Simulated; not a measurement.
CH5AlOSi: results and run times by method

CH5AlOSi (SMILES C[SiH]1[O][AlH]1) has 9 atoms, and is taken here as neutral and with spin multiplicity 3, which need not be its ground state. A run at the HSE06-D3(BJ)-ATM/6-31G* level (74 basis functions) took 12 s, on 2 threads of an Arm Neoverse V1. Every run below took under a minute.

Neighbour distances include: Al–Si 2.28 Å, Si–O 1.68 Å, Al–O 1.74 Å, Si–C 1.86 Å. Single point, run with an electronic-structure code. Settings: 6-31G* (74 functions); unrestricted. HSE06-D3(BJ)-ATM took 12 s on 2 threads of an Arm Neoverse V1. Result: energy −647.77174 hartree.

Another geometry was used too. Neighbour distances include: Al–Si 2.55 Å, Si–O 1.89 Å, Al–O 1.95 Å, Si–C 2.09 Å. The geometry need not be a minimum. Single point, computed with an electronic-structure code. Settings: def2-SVPD (131 functions); restricted open-shell. revPBE0 took 7.5 s on 2 threads of an Arm Neoverse V1. Result: energy −647.74287 hartree.

The HSE06-D3(BJ)-ATM/6-31G* run was launched with:
    dft run in.yaml --threads 2 --pin off --events-out ev --progress --plain --max-ram 4352MiB

Each time is the wall time of a single run on a host shared with other jobs, which makes it rough. The program was a development build of December 2026, and later builds may differ in speed. Unless noted, its times include a search for a lower state from other starts. Results belong to these settings; their convergence is not shown here.
